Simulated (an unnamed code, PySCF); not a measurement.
How long does CCSD(T) take for CH4AlCl3O?

CH4AlCl3O (SMILES C[OH+][Al-]([Cl])([Cl])[Cl]) has 10 atoms, and is taken here as neutral and with spin multiplicity 1. A run at the CCSD(T)/def2-TZVPP level (286 basis functions) took 6.5 min in the unnamed code, on 4 threads of an Arm Neoverse V2.

Neighbour distances include: Al–Cl 2.10 to 2.11 Å, Al–O 1.91 Å, C–O 1.44 Å, O–H 0.96 Å. Single points, run with the unnamed code. Each run used 4 threads of an Arm Neoverse V2.

Method     Basis                       Energy (hartree)  Correlation energy (hartree)  HOMO–LUMO gap (eV)  Dipole (D)  Wall time  Notes
LDA        def2-TZVPP (286 functions)  −1732.68106       –                             5.69                –           2.1 s
revPBE-D4  def2-TZVPP (286 functions)  −1738.78435       –                             5.82                –           3.4 s
B97M-V     def2-TZVPP (286 functions)  −1738.68013       –                             6.47                –           17 s
r²SCAN-D4  def2-TZVPP (286 functions)  −1738.94341       –                             6.69                6.07        8.5 s      also forces
HSE06-D4   def2-TZVPP (286 functions)  −1738.39054       –                             7.31                –           7.0 s
LC-ωPBE    def2-TZVPP (286 functions)  −1738.59116       –                             13.10               –           4.3 s
PBE0-D4    def2-TZVPP (286 functions)  −1738.42604       –                             8.09                –           6.5 s
B2PLYP     def2-TZVPP (286 functions)  −1738.52592       –                             –                   –           9.5 s      22 frozen orbitals
MP2        def2-QZVPP (514 functions)  −1737.04524       −1.15846                      –                   –           35 s       22 frozen orbitals
RPA@PBE    def2-TZVPP (286 functions)  −1737.49253       −1.72428                      –                   –           9.0 s      22 frozen orbitals
CCSD(T)    def2-TZVPP (286 functions)  −1737.00509       −1.16932                      –                   –           6.5 min    22 frozen orbitals

On like hardware and at like settings, B2PLYP/def2-TZVPP took about 4.6 times as long as LDA/def2-TZVPP, RPA@PBE/def2-TZVPP about 4.4 times and CCSD(T)/def2-TZVPP about 190 times. No ratio to LDA/def2-TZVPP is drawn for r²SCAN-D4/def2-TZVPP or MP2/def2-QZVPP, since the runs differ in settings.

Neighbour distances include: Al–Cl 2.10 to 2.11 Å, Al–O 1.91 Å, C–O 1.44 Å, O–H 0.96 Å. Single points, run with PySCF 2.14.0. Settings: density fitting. Hardware for each run: 2 threads of an AMD EPYC 7R43 (Zen 3).

Method     Basis                       Energy (hartree)  Correlation energy (hartree)  HOMO–LUMO gap (eV)  Dipole (D)  Notes
PBE-D4     def2-TZVPP (286 functions)  −1738.27990       –                             5.76                5.91
r²SCAN-D4  def2-TZVPP (286 functions)  −1738.94370       –                             6.69                6.08
PBE0-D4    def2-TZVPP (286 functions)  −1738.42610       –                             8.09                6.08
PBE-QIDH   def2-TZVPP (286 functions)  −1738.07263       –                             –                   –           22 frozen orbitals
MP2        def2-TZVPP (286 functions)  −1736.89570       −1.06006                      –                   –           22 frozen orbitals
CCSD(T)    def2-SVP (120 functions)    −1736.01019       −0.86578                      –                   –           22 frozen orbitals

The CCSD(T)/def2-TZVPP run was launched with:
    dft run in.yaml --threads 4 --pin off --events-out ev --progress --plain --max-ram 11315MiB

Each time is the wall time of a single run on a shared host, where other jobs can slow it. The unnamed code was a development build of December 2026, and later builds may differ in speed. Unless noted, its times include a search for a lower state from other starts. Results belong to these settings; their convergence is not shown here.
